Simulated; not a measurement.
# Timings for CoHO: PBE, CCSD(T) and more

CoHO has 3 atoms, and is taken here as neutral and with spin multiplicity 3, which need not be its ground state. A run at the CCSD(T)/def2-SVP level (50 basis functions) took 96 s, on 1 thread of an Arm Neoverse V1.

Neighbour distances: Co–O 1.57 Å, Co–H 1.49 Å. Single points, run with an electronic-structure code.

| Method | Basis | Energy (hartree) | Correlation energy (hartree) | Dipole (D) | Wall time | Hardware | Notes |
| --- | --- | --- | --- | --- | --- | --- | --- |
| PBE | def2-TZVPP (109 functions) | −1458.27059 | – | – | 34 s | 1 × NVIDIA H100 + 2 threads, AMD EPYC 7R13 (Zen 3) | unrestricted |
| r²SCAN | def2-TZVPP (109 functions) | −1458.51346 | – | 3.51 | 21 s | 1 × NVIDIA H100 + 2 threads, AMD EPYC 7R13 (Zen 3) | unrestricted; also forces |
| HF | def2-TZVPP (109 functions) | −1456.75568 | – | – | 43 s | 1 thread, AMD EPYC 7R13 (Zen 3) | unrestricted |
| B3LYP | def2-TZVPP (109 functions) | −1458.59006 | – | – | 13 s | 1 × NVIDIA H100 + 2 threads, AMD EPYC 7R13 (Zen 3) | unrestricted |
| PBE0 | def2-TZVPP (109 functions) | −1458.22417 | – | 4.15 | 6.0 s | 1 × NVIDIA H100 + 2 threads, AMD EPYC 7R13 (Zen 3) | unrestricted; also forces |
| ωB97M-V | def2-TZVPP (109 functions) | −1458.42788 | – | 4.31 | 18 s | 1 × NVIDIA H100 + 2 threads, AMD EPYC 7R13 (Zen 3) | unrestricted; also forces |
| PBE-QIDH | def2-TZVPP (109 functions) | −1457.92012 | – | – | 41 s | 1 × NVIDIA H100 + 2 threads, AMD EPYC 7R13 (Zen 3) | 10 frozen orbitals; unrestricted |
| MP2 | def2-SVP (50 functions) | −1456.76522 | −0.37753 | – | 14 s | 1 thread, Arm Neoverse V1 | 10 frozen orbitals; restricted open-shell; also forces |
| RPA@PBE | def2-TZVPP (109 functions) | −1457.56651 | −1.04054 | – | 18 s | 1 × NVIDIA H100 + 2 threads, AMD EPYC 7R13 (Zen 3) | 10 frozen orbitals; unrestricted |
| MRCISD+Q(16,9) | STO-3G (24 functions) | −1440.93554 | – | – | 8.5 s | 1 thread, Arm Neoverse V1 | restricted open-shell |

No ratio to PBE/def2-TZVPP is drawn for the higher levels, because of different hardware or settings or searches for a lower state. ⟨S²⟩ of the unrestricted determinant reaches 2.93, against 2.00 for a pure spin state.

Another geometry was used too. Neighbour distances: Co–O 1.57 Å, Co–H 1.47 Å. The geometry need not be a minimum. Single points, run with an electronic-structure code. Settings: def2-SVP (50 functions). Hardware for each run: 1 thread of an Arm Neoverse V1.

| Method | Energy (hartree) | Correlation energy (hartree) | Wall time | Notes |
| --- | --- | --- | --- | --- |
| PBE | −1457.95945 | – | 18 s | unrestricted |
| CCSD(T) | −1456.86981 | −0.50902 | 96 s | 10 frozen orbitals; restricted open-shell |

No ratio is drawn from the two times, since the runs differ in settings. The T1 diagnostic reaches 0.084, so coupled cluster is less dependable here than usual.

The CCSD(T)/def2-SVP run was launched with `dft run in.yaml --threads 1 --pin off --events-out ev --progress --plain --max-ram 2393MiB`.

Each time is the wall time of a single run on a shared host, where other jobs can slow it. Other jobs may have used the GPU too. The program was a development build of December 2026, and later builds may differ in speed. Unless noted, its times include a search for a lower state from other starts. Results belong to these settings; their convergence is not shown here.
